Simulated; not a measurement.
# The cost of calculations on C2H3MgSi

C2H3MgSi (SMILES [MgH][Si]1C=C1) has 7 atoms, and is taken here as neutral and with spin multiplicity 2. A run at the r²SCAN-D4/def2-SVP level (79 basis functions) took 5.4 s, on 1 thread of an Arm Neoverse V1.

Neighbour distances include: Mg–Si 2.46 Å, Si–C 1.90 to 1.91 Å, C–C 1.33 Å, Mg–H 1.71 Å. Single points, run with an electronic-structure code. Settings: unrestricted. Each one ran with 1 thread of an Arm Neoverse V1.

| Method | Basis | Energy (hartree) | Wall time | Notes |
| --- | --- | --- | --- | --- |
| r²SCAN-D4 | def2-SVP (79 functions) | −567.13696 | 5.4 s | no search from other starts |
| HF | STO-3G (31 functions) | −559.07975 | 0.62 s |  |

No cost ratio is given, since the runs differ in settings. ⟨S²⟩ of the unrestricted determinant reaches 0.90, against 0.75 for a pure spin state.

The r²SCAN-D4/def2-SVP run was launched with `dft run input.yaml --threads 1 --pin off --max-ram 2610MiB --events-out events.jsonl --progress --plain --runs-dir runs`.

Times are wall-clock times, each measured once on a host shared with other jobs, which makes it rough. The times of the program are those of a development build of December 2026. Unless noted, its times include a search for a lower state from other starts. Results belong to these settings; their convergence is not shown here.
